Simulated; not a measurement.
# SiPNH2O at 2 levels of theory: results, times and hardware

SiPNH2O has 6 atoms, and is taken here as neutral and with spin multiplicity 3, which need not be its ground state. A run at the PBE0/def2-TZVPD level (181 basis functions) needed 2.7 min, on 1 thread of an AMD EPYC (Zen 3). Every run below took under five minutes.

Neighbour distances include: Si–P 2.35 Å, P–O 1.68 Å, P–N 1.59 Å, Si–O 1.74 Å. Single point, run with an electronic-structure code. Settings: def2-TZVPD (181 functions); unrestricted. PBE0 took 2.7 min on 1 thread of an AMD EPYC (Zen 3). Result: energy −761.62727 hartree.

Another geometry was used too. Neighbour distances include: Si–P 2.42 Å, P–O 1.63 Å, P–N 1.60 Å, Si–O 1.75 Å. Single point, computed with an electronic-structure code. Settings: def2-SVP (74 functions); unrestricted; no search from other starts. r²SCAN-D4 took 13 s on 1 thread of an AMD EPYC (Zen 3). Result: energy −761.50857 hartree.

The PBE0/def2-TZVPD run was launched with `dft run input.yaml --threads 1 --pin off --max-ram 2610MiB --events-out events.jsonl --progress --plain --runs-dir runs`.

Times are wall-clock times, each measured once on a host shared with other jobs, which makes it rough. The program was a development build of December 2026, and later builds may differ in speed. Unless noted, its times include a search for a lower state from other starts. Results belong to these settings; their convergence is not shown here.
